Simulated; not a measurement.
Timings for Ge79Si49: PBEsol and HSE06

The system is a periodic cell of composition Ge79Si49. A run at the HSE06 level (128 atoms, 1×1×1 k mesh) finished in 2.1 min, on one NVIDIA GB200 GPU and 8 threads of an Arm Neoverse V2.

Cell: 128 atoms, space group P1, edges of 15.758 Å, angles of 60°, 21.62 Å³ per atom. Single point with forces, populations and analysis of states, computed with an electronic-structure code. Settings: plane waves to 420 eV with PAW; a 1×1×1 k mesh; no spin polarisation. HSE06 took 2.1 min on one NVIDIA GB200 GPU and 8 threads of an Arm Neoverse V2. Result: gap 1.17 eV, largest force 0.127 eV/Å.

Starting cell: 128 atoms, space group P1, edges of 15.792 Å, angles of 60°, 21.76 Å³ per atom. Relaxation of the atoms and part of the cell, run with an electronic-structure code. Further output: populations. Settings: plane waves to 420 eV with PAW; a 1×1×1 shifted k mesh; no spin polarisation. PBEsol took 8.6 s on one NVIDIA GB200 GPU and 8 threads of an Arm Neoverse V2. Result: relaxed volume 21.62 Å³/atom, gap 0.93 eV.

The HSE06 run was launched with:
    dft run in.yaml --threads 8 --pin off --max-ram 118750MiB --runs-dir r --events-out ev --progress --plain --backend cuda --devices 0, --max-vram 170GiB

Times are wall-clock times, each measured once on a host shared with other jobs, which makes it rough. Other jobs may have used the GPU too. The times of the program are those of a development build of December 2026. Gaps are read on the k mesh, which can miss the band edges. Results belong to these settings; their convergence is not shown here.
